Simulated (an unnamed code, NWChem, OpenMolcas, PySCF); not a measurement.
# What PBE and CCSD(T) cost for C2H7NSi

C2H7NSi (SMILES NC1C[SiH2]1) has 11 atoms, and is taken here as neutral and with spin multiplicity 1. A run at the CCSD(T)/def2-SVP level (95 basis functions) needed 25 s in the unnamed code, on 1 thread of an Arm Neoverse V2.

Neighbour distances include: Si–C 1.85 to 1.86 Å, C–N 1.44 Å, C–C 1.54 Å, Si–H 1.48 Å. Single points, computed with the unnamed code. Settings: def2-SVP (95 functions). Each run used 1 thread of an Arm Neoverse V2.

| Method | Energy (hartree) | Correlation energy (hartree) | HOMO–LUMO gap (eV) | Wall time | Notes |
| --- | --- | --- | --- | --- | --- |
| BLYP | −424.33864 | – | 4.86 | 6.6 s |  |
| PBE | −424.09124 | – | 4.86 | 7.2 s |  |
| r²SCAN | −424.31237 | – | 5.37 | 13 s |  |
| HF | −422.94014 | – | 13.14 | 3.0 s |  |
| HSE06 | −424.12675 | – | 6.25 | 8.1 s |  |
| PBE0 | −424.14115 | – | 7.03 | 8.1 s |  |
| ωB97M-V | −424.32575 | – | 11.14 | 72 s |  |
| B2PLYP | −424.13625 | – | – | 13 s | 8 frozen orbitals |
| MP2 | −423.49163 | −0.55149 | – | 3.6 s | 8 frozen orbitals |
| RPA@PBE | −423.83212 | −0.92374 | – | 12 s | 8 frozen orbitals |
| CCSD(T) | −423.55958 | −0.61944 | – | 25 s | 8 frozen orbitals |

With matching settings and hardware, B2PLYP took about 1.7 times as long as PBE, MP2 about 0.50 times and RPA@PBE about 1.7 times. A ratio under one can come from fewer iterations or a quieter host. No ratio to PBE is drawn for CCSD(T), since the runs differ in settings. MP2 gives 89 % of the correlation energy of CCSD(T).

The geometry is the same as above. Single points, computed with PySCF 2.14.0. Settings: def2-SVP (95 functions).

| Method | Energy (hartree) | Correlation energy (hartree) | HOMO–LUMO gap (eV) | Dipole (D) | Hardware | Notes |
| --- | --- | --- | --- | --- | --- | --- |
| PBE | −424.09124 | – | 4.86 | 1.36 | 1 thread, Arm Neoverse V2 |  |
| r²SCAN | −424.31236 | – | 5.37 | 1.33 | 1 thread, Arm Neoverse V2 |  |
| HF | −422.94014 | – | 13.14 | 1.17 | 1 thread, Intel Xeon at 2.5 GHz (Skylake/Cascade Lake) | also forces |
| B3LYP | −424.44226 | – | 6.60 | 1.26 | 1 thread, Arm Neoverse V2 |  |
| B2PLYP | −424.13625 | – | – | – | 1 thread, Arm Neoverse V2 | 8 frozen orbitals |
| CCSD(T) | −423.55958 | −0.61944 | – | – | 1 thread, Arm Neoverse V2 | 8 frozen orbitals |

The geometry is the same as above. Single points, computed with OpenMolcas 26.06. Settings: def2-SVP (95 functions). Hardware for each run: 1 thread of an Intel Xeon 6975P-C (Granite Rapids).

| Method | Energy (hartree) | Correlation energy (hartree) | HOMO–LUMO gap (eV) | Dipole (D) | Notes |
| --- | --- | --- | --- | --- | --- |
| PBE | −424.09124 | – | 4.86 | 1.36 | also forces |
| r²SCAN | −424.31238 | – | 5.37 | 1.33 | also forces |
| HF | −422.94014 | – | 13.14 | 1.17 | also forces |
| B3LYP | −424.44226 | – | 6.60 | 1.26 | also forces |
| B2PLYP | −424.13625 | – | – | – | 8 frozen orbitals |
| MP2 | −423.49163 | −0.55149 | – | – | 8 frozen orbitals |
| CCSD(T) | −423.55958 | −0.61944 | – | – | 8 frozen orbitals |

MP2 gives 89 % of the correlation energy of CCSD(T).

The geometry is the same as above. Single points, computed with NWChem 7.3.0. Settings: def2-SVP (95 functions). Each run used 1 thread of an Intel Xeon 6975P-C (Granite Rapids).

| Method | Energy (hartree) | Correlation energy (hartree) | HOMO–LUMO gap (eV) | Dipole (D) | Notes |
| --- | --- | --- | --- | --- | --- |
| PBE | −424.09124 | – | 4.86 | 1.36 | also forces |
| HF | −422.94014 | – | 13.14 | 1.17 | also forces |
| B3LYP | −424.44226 | – | 6.60 | 1.26 | also forces |
| MP2 | −423.49163 | −0.55149 | – | – | 8 frozen orbitals; also forces |
| CCSD(T) | −423.55958 | −0.61944 | – | – | 8 frozen orbitals |

On like hardware and at like settings, B3LYP took about as long as PBE. No ratio to PBE is drawn for MP2 or CCSD(T), since the runs differ in settings. MP2 gives 89 % of the correlation energy of CCSD(T).

The CCSD(T) (unnamed code) run was launched with `dft run in.yaml --threads 1 --pin off --max-ram 3480MiB --events-out events.jsonl --progress --plain --runs-dir runs`.

Each time is the wall time of a single run on a shared host, where other jobs can slow it. The unnamed code was a development build of December 2026, and later builds may differ in speed. Unless noted, its times include a search for a lower state from other starts. The results hold for the settings shown, and need not be converged.
